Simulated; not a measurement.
Timings for SnSiH4Cl2: r²SCAN and LC-ωPBE

SnSiH4Cl2 (SMILES [SiH3][SnH]([Cl])[Cl]) has 8 atoms, and is taken here as neutral and with spin multiplicity 3, which need not be its ground state. A run at the LC-ωPBE/def2-SVP level (100 basis functions) took 9.0 s, on 4 threads of an Arm Neoverse V2. Every run below took under a minute.

Neighbour distances: Sn–Cl 2.33 Å, Sn–Si 2.56 Å, Sn–H 1.70 Å, Si–H 1.48 Å. Single point with forces, computed with an electronic-structure code. Settings: def2-SVP (100 functions); restricted open-shell; core potential. LC-ωPBE took 9.0 s on 4 threads of an Arm Neoverse V2. Result: energy −1425.76444 hartree, dipole 3.81 D.

Another geometry was used too. Neighbour distances: Sn–Cl 2.35 Å, Sn–Si 2.60 Å, Sn–H 1.79 Å, Si–H 1.46 Å. Single point, run with an electronic-structure code. Settings: def2-SVP (100 functions); unrestricted; no search from other starts; core potential. r²SCAN-D4 took 19 s on 1 thread of an AMD EPYC (Zen 3). Result: energy −1426.11938 hartree.

The LC-ωPBE run was launched with:
    dft run in.yaml --threads 4 --pin off --events-out ev --progress --plain --max-ram 10444MiB

Each time is the wall time of a single run on a shared host, where other jobs can slow it. The program was a development build of December 2026, and later builds may differ in speed. Unless noted, its times include a search for a lower state from other starts. Results belong to these settings; their convergence is not shown here.
